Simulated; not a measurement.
# What HF and r²SCAN cost for GeSi2H3S

GeSi2H3S has 7 atoms, and is taken here with a charge of +1 and with spin multiplicity 1. A run at the r²SCAN-D4/def2-SVP level (101 basis functions) took 1.3 s, on 2 threads of an Intel Xeon 6975P-C (Granite Rapids). Every run below took under ten seconds.

Neighbour distances include: Ge–S 2.29 Å, Si–S 2.17 Å, Si–Si 2.33 Å, Ge–H 1.69 Å. Single points, computed with an electronic-structure code. Each run used 2 threads of an Intel Xeon 6975P-C (Granite Rapids).
- r²SCAN-D4 (def2-SVP, 101 functions; no search from other starts): 1.3 s; energy −3054.98984 hartree, HOMO–LUMO gap 1.05 eV
- HF (STO-3G, 48 functions): 0.24 s; energy −3017.62631 hartree

No ratio is drawn from the two times, since the runs differ in settings.

The r²SCAN-D4/def2-SVP run was launched with `dft run input.yaml --threads 2 --pin off --max-ram 4350MiB --events-out events.jsonl --progress --plain --runs-dir runs`.

Each time is the wall time of a single run on a shared host, where other jobs can slow it. The program was a development build of December 2026, and later builds may differ in speed. Unless noted, its times include a search for a lower state from other starts. Results belong to these settings; their convergence is not shown here.
